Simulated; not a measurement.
# The cost of calculations on BSiH4I

BSiH4I has 7 atoms, and is taken here as neutral and with spin multiplicity 1. A run at the CCSD(T)/def2-TZVPP level (179 basis functions) needed 61 s, on 2 threads of an Arm Neoverse V1.

Neighbour distances: B–I 2.15 Å, B–Si 1.89 Å, Si–H 1.48 to 1.66 Å, B–H 1.19 to 1.41 Å. Single points, run with an electronic-structure code. Settings: def2-TZVPP (179 functions); core potential. Each one ran with 2 threads of an Arm Neoverse V1.

| Method | Energy (hartree) | Correlation energy (hartree) | HOMO–LUMO gap (eV) | Wall time | Notes |
| --- | --- | --- | --- | --- | --- |
| PBE-D4 | −614.24306 | – | – | 2.1 s |  |
| r²SCAN-D4 | −614.51939 | – | – | 3.8 s |  |
| B3LYP-D4 | −614.58119 | – | – | 2.6 s |  |
| PBE0-D4 | −614.30513 | – | 4.94 | 2.7 s |  |
| ωB97M-V | −614.38206 | – | – | 9.5 s |  |
| CCSD(T) | −613.35724 | −0.76677 | – | 61 s | 10 frozen orbitals |

At the same numerical settings on the same kind of machine, r²SCAN-D4 took about 1.8 times as long as PBE-D4, ωB97M-V about 4.6 times and CCSD(T) about 29 times.

The CCSD(T) run was launched with `dft run in.yaml --threads 2 --pin off --events-out ev --progress --plain --max-ram 4352MiB`.

Each time is the wall time of a single run on a host shared with other jobs, which makes it rough. The times of the program are those of a development build of December 2026. Unless noted, its times include a search for a lower state from other starts. Results belong to these settings; their convergence is not shown here.
